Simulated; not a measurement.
MoF3: results and run times by method

The system is a crystal of composition MoF3. A relaxation of cell and atoms at the r²SCAN level (8 atoms, 6×6×6 k mesh) needed 54 s, on 4 threads of an Arm Neoverse V2. Every run below took under ten minutes.

Starting cell: 8 atoms, space group R-3c, edges of 5.671 Å, angles of 53.9°, 13.83 Å³ per atom. Relaxations of cell and atoms, computed with an electronic-structure code. Further output: populations. Settings: a 6×6×6 k mesh; spin-polarised.

Method      Basis        Relaxed volume (Å³/atom)  Gap (eV)  Wall time  Hardware
PBE-D3(BJ)  PAW, 420 eV  14.39                     1.63      4.8 min    1 thread, Arm Neoverse V2
r²SCAN      PAW, 500 eV  14.08                     2.56      54 s       4 threads, Arm Neoverse V2

No ratio is drawn from the two times, since the runs differ in hardware and settings.

The r²SCAN run was launched with:
    dft run input.yaml --threads 4 --pin off --max-ram 8192MiB --backend cpu --events-out ev --progress --plain --runs-dir out

Each time is the wall time of a single run on a host shared with other jobs, which makes it rough. The times of the program are those of a development build of December 2026. With spin, its times can include a search for a lower state. Gaps are read on the k mesh, which can miss the band edges. Some runs may not have reached the lowest state. Results belong to these settings; their convergence is not shown here.
